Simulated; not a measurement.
# N2H2: results and run times by method

N2H2 has 4 atoms, and is taken here as neutral and with spin multiplicity 1. A geometry optimisation at the MP2/def2-TZVPD level (92 basis functions) took 56 s, on 1 thread of an Arm Neoverse V2. Every run below took under a minute.

Neighbour distances at the start: N–N 1.11 Å, H–H 0.77 Å. No bond of normal length joins N2 and H2, which come within 2.94 Å. Geometry optimisations, run with an electronic-structure code. Settings: def2-TZVPD (92 functions).

| Method | Energy (hartree) | Correlation energy (hartree) | Dipole (D) | Wall time | Hardware |
| --- | --- | --- | --- | --- | --- |
| PBE0-D4 | −110.61583 | – | 0.04 | 45 s | 1 thread, Arm Neoverse V1 |
| MP2 | −110.52405 | −0.40675 | – | 56 s | 1 thread, Arm Neoverse V2 |

No cost ratio is given, since the runs differ in hardware.

The MP2 run was launched with `dft run input.yaml --threads 1 --pin off --max-ram 2560MiB --backend cpu --events-out ev --progress --plain --runs-dir out`.

Each time is the wall time of a single run on a host shared with other jobs, which makes it rough. The times of the program are those of a development build of December 2026. Unless noted, its times include a search for a lower state from other starts. Results belong to these settings; their convergence is not shown here.
